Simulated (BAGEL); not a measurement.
# What HF and B3LYP cost for B2NH2F3

B2NH2F3 (SMILES NB(F)B(F)F) has 8 atoms, and is taken here as neutral and with spin multiplicity 1. A run at the B3LYP/6-31G* level (88 basis functions) took 9.9 s in BAGEL, on 1 thread of an Arm Neoverse V1. Every run below took under a minute.

Neighbour distances: B–F 1.32 to 1.34 Å, B–N 1.39 Å, B–B 1.70 Å, N–H 1.00 to 1.01 Å. Single points, run with BAGEL 1.2.2. Settings: 6-31G* (88 functions); density fitting with qzvpp-jkfit. Each one ran with 1 thread of an Arm Neoverse V1.
- HF: 1.5 s; energy −403.51884 hartree, HOMO–LUMO gap 14.94 eV, dipole 2.93 D
- B3LYP: 9.9 s; energy −405.39049 hartree, HOMO–LUMO gap 7.10 eV, dipole 2.88 D
- PBE0: 9.3 s; energy −404.97043 hartree, HOMO–LUMO gap 7.60 eV, dipole 2.91 D

No ratio to HF is drawn for B3LYP or PBE0, because of a very short run.

The B3LYP run was launched with `BAGEL_NUM_THREADS=1 BAGEL job.json > job.out`.

Times are wall-clock times, each measured once on a host shared with other jobs, which makes it rough. The results hold for the settings shown, and need not be converged.
